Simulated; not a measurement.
# OsF4 at 2 levels of theory: results, times and hardware

The system is a crystal of composition OsF4. A run at the r²SCAN level (5 atoms, 10×10×10 k mesh) took 52 s, on 1 thread of an Intel Xeon 6975P-C (Granite Rapids). Every run below took under five minutes.

Cell: 5 atoms, space group I4/mmm, edges of 5.601 Å, angles of 137.3°, 137.3° and 61.9°, 15.95 Å³ per atom. Single points with forces, stress and populations, computed with an electronic-structure code. Settings: a 10×10×10 k mesh; spin-polarised. Hardware for each run: 1 thread of an Intel Xeon 6975P-C (Granite Rapids).

| Method | Basis | Gap (eV) | Pressure (GPa) | Largest force (eV/Å) | Net moment (μB) | Wall time | Notes |
| --- | --- | --- | --- | --- | --- | --- | --- |
| PBE | PAW, 420 eV | none | 0.0 | 0.001 | 2.58 | 86 s | also bands on a path, DOS, Bader charges and fields on a grid |
| r²SCAN | PAW, 500 eV | none | −4.6 | 0.478 | 2.26 | 52 s |  |

No cost ratio is given, since the runs differ in settings.

The r²SCAN run was launched with `dft run input.yaml --threads 1 --pin off --max-ram 2560MiB --backend cpu --events-out ev --progress --plain --runs-dir out`.

Each time is the wall time of a single run on a shared host, where other jobs can slow it. The times of the program are those of a development build of December 2026. With spin, its times can include a search for a lower state. Some runs may not have reached the lowest state. The results hold for the settings shown, and need not be converged.
